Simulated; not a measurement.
# How long does PBE0 take for Ta3Te6?

Ta3Te6 has 9 atoms, and is taken here with a charge of +1 and with spin multiplicity 1. A run at the PBE0-D4/def2-TZVP level (420 basis functions) took 68 s, on 4 threads of an Arm Neoverse V1, building on an earlier run. Every run below took under five minutes.

Neighbour distances: Ta–Ta 2.57 to 2.71 Å, Ta–Te 2.61 to 2.98 Å, Te–Te 2.83 to 3.41 Å. Single points, run with an electronic-structure code. Settings: def2-TZVP (420 functions); no search from other starts; core potential; started from an earlier run. Each one ran with 4 threads of an Arm Neoverse V1.

| Method | Energy (hartree) | HOMO–LUMO gap (eV) | Wall time | Notes |
| --- | --- | --- | --- | --- |
| PBE-D4 | −1779.51396 | 0.79 | 27 s | also forces |
| r²SCAN-D4 | −1780.11993 | 0.87 | 49 s |  |
| PBE0-D4 | −1779.44284 | 2.01 | 68 s |  |

No ratio to PBE-D4 is drawn for r²SCAN-D4 or PBE0-D4, since the runs differ in settings.

The PBE0-D4 run was launched with `dft run in.yaml --threads 4 --pin off --events-out ev --progress --plain --max-ram 6963MiB`.

Times are wall-clock times, each measured once on a shared host, where other jobs can slow it. The times of the program are those of a development build of December 2026. Results belong to these settings; their convergence is not shown here.
